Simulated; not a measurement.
# How long does CCSD(T) take for GeN2H5Cl?

GeN2H5Cl (SMILES [NH2][GeH]([NH2])[Cl]) has 9 atoms, and is taken here as neutral and with spin multiplicity 1. A run at the CCSD(T)/def2-SVP level (103 basis functions) took 8.4 s, on 2 threads of an Arm Neoverse V1.

Neighbour distances: Ge–Cl 2.21 Å, Ge–N 1.83 Å, Ge–H 1.53 Å, N–H 1.02 Å. Single points, run with an electronic-structure code. Each run used 2 threads of an Arm Neoverse V1.

| Method | Basis | Energy (hartree) | Correlation energy (hartree) | HOMO–LUMO gap (eV) | Dipole (D) | Wall time | Notes |
| --- | --- | --- | --- | --- | --- | --- | --- |
| PBE0 | def2-TZVPD (219 functions) | −2649.31896 | – | 7.63 | 1.66 | 8.1 s | also forces |
| MP2 | def2-TZVPP (222 functions) | −2647.70148 | −0.87671 | – | – | 5.1 s | 16 frozen orbitals |
| CCSD(T) | def2-SVP (103 functions) | −2647.01603 | −0.75541 | – | – | 8.4 s | 16 frozen orbitals |

No ratio to PBE0/def2-TZVPD is drawn for MP2/def2-TZVPP or CCSD(T)/def2-SVP, since the runs differ in settings.

Another geometry was used too. Neighbour distances: Ge–Cl 2.08 Å, Ge–N 1.82 Å, Ge–H 1.50 Å, N–H 1.01 Å. Single point, run with an electronic-structure code. Settings: def2-SVP (103 functions); no search from other starts. r²SCAN-D4 took 1.8 s on 2 threads of an Arm Neoverse V1. Result: energy −2649.19453 hartree.

The CCSD(T)/def2-SVP run was launched with `dft run input.yaml --threads 2 --pin off --max-ram 4350MiB --events-out events.jsonl --progress --plain --runs-dir runs`.

Times are wall-clock times, each measured once on a shared host, where other jobs can slow it. The program was a development build of December 2026, and later builds may differ in speed. Unless noted, its times include a search for a lower state from other starts. Results belong to these settings; their convergence is not shown here.
